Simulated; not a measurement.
# C8H7F at 3 levels of theory: results, times and hardware

C8H7F (SMILES C=C1C=CC=CC(F)=C1) has 16 atoms, and is taken here as neutral and with spin multiplicity 1. A run at the CCSD(T)/def2-SVP level (161 basis functions) took 71 s, on 4 threads of an Arm Neoverse V1. Every run below took under five minutes.

Neighbour distances: C–F 1.34 Å, C–C 1.35 to 1.46 Å, C–H 1.09 Å. Single points, run with an electronic-structure code. Each one ran with 4 threads of an Arm Neoverse V1.
- MP2 (def2-TZVPP, 377 functions; 9 frozen orbitals): 19 s; energy −408.04457 hartree, correlation energy −1.50176 hartree
- CCSD(T) (def2-SVP, 161 functions; 9 frozen orbitals): 71 s; energy −407.41183 hartree, correlation energy −1.32937 hartree

No ratio is drawn from the two times, since the runs differ in settings.

Another geometry was used too. Neighbour distances: C–F 1.36 Å, C–C 1.34 to 1.45 Å, C–H 1.08 Å. Single point, computed with an electronic-structure code. Settings: def2-SVP (161 functions); no search from other starts. r²SCAN-D4 took 2.4 s on 4 threads of an Arm Neoverse V1. Result: energy −408.31413 hartree.

The CCSD(T)/def2-SVP run was launched with `dft run input.yaml --threads 4 --pin off --max-ram 7830MiB --events-out events.jsonl --progress --plain --runs-dir runs`.

Times are wall-clock times, each measured once on a shared host, where other jobs can slow it. The program was a development build of December 2026, and later builds may differ in speed. Unless noted, its times include a search for a lower state from other starts. Results belong to these settings; their convergence is not shown here.
